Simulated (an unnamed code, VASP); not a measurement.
# What r²SCAN cost for Ge2Si

The system is a crystal of composition Ge2Si. A relaxation of cell and atoms at the r²SCAN level (6 atoms, 6×6×6 k mesh) needed 70 s in the unnamed code, on 1 thread of an AMD EPYC 9R45 (Zen 5).

Starting cell: 6 atoms, space group Fddd, edges of 5.630, 4.574 and 4.627 Å, angles of 75.4°, 51.8° and 52.7°, 12.18 Å³ per atom. Relaxation of cell and atoms, run with the unnamed code. Settings: plane waves to 500 eV with PAW; a 6×6×6 k mesh; no spin polarisation. r²SCAN took 70 s on 1 thread of an AMD EPYC 9R45 (Zen 5). Result: relaxed volume 17.78 Å³/atom, no gap.

Starting cell: 6 atoms, space group Fddd, edges of 6.209, 5.126 and 5.008 Å, angles of 75.6°, 53.1° and 51.4°, 16.25 Å³ per atom. Relaxation of cell and atoms, computed with VASP 6.6.1. Settings: plane waves to 500 eV with PAW (Ge_d, Si); a 4×4×4 k mesh; no spin polarisation; PBE. Result: relaxed volume 17.93 Å³/atom, no gap.

The r²SCAN run was launched with `dft run input.yaml --threads 1 --pin off --max-ram 2560MiB --backend cpu --events-out ev --progress --plain --runs-dir out`.

Times are wall-clock times, each measured once on a shared host, where other jobs can slow it. The unnamed code was a development build of December 2026, and later builds may differ in speed. The results hold for the settings shown, and need not be converged.
